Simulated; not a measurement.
# Mg33S32: results and run times by method

The system is a supercell of composition Mg33S32 with a charge of +1 per cell. A run at the HSE06 level (65 atoms, 1×1×1 shifted k mesh) needed 26 s, on one NVIDIA GB200 GPU and 8 threads of an Arm Neoverse V2. Every run below took under a minute.

Cell: 65 atoms, edges of 10.364 Å, angles of 90°, 17.13 Å³ per atom. Single point with forces, populations and analysis of states, run with an electronic-structure code. Settings: plane waves to 420 eV with PAW; a 1×1×1 shifted k mesh; spin-polarised; symmetry off. HSE06 took 26 s on one NVIDIA GB200 GPU and 8 threads of an Arm Neoverse V2. Result: largest force 0.144 eV/Å.

At one k point in this cell, the results of HSE06 may be off.

Starting cell: 65 atoms, edges of 10.364 Å, angles of 90°, 17.13 Å³ per atom. Its atoms' positions may differ from those above. Relaxation of the atoms, computed with an electronic-structure code. Further output: populations. Settings: plane waves to 420 eV with PAW; a 1×1×1 shifted k mesh; spin-polarised; symmetry off. PBEsol took 7.2 s on one NVIDIA GB200 GPU and 8 threads of an Arm Neoverse V2. Result: gap 0.46 eV, net moment 1.00 μB.

The HSE06 run was launched with `dft run in.yaml --threads 8 --pin off --max-ram 118750MiB --runs-dir r --events-out ev --progress --plain --backend cuda --devices 0, --max-vram 170GiB`.

Times are wall-clock times, each measured once on a shared host, where other jobs can slow it. Other jobs may have used the GPU too. The times of the program are those of a development build of December 2026. With spin, its times can include a search for a lower state. Gaps lie between the cell's highest filled and lowest empty level on the k mesh. The results hold for the settings shown, and need not be converged.
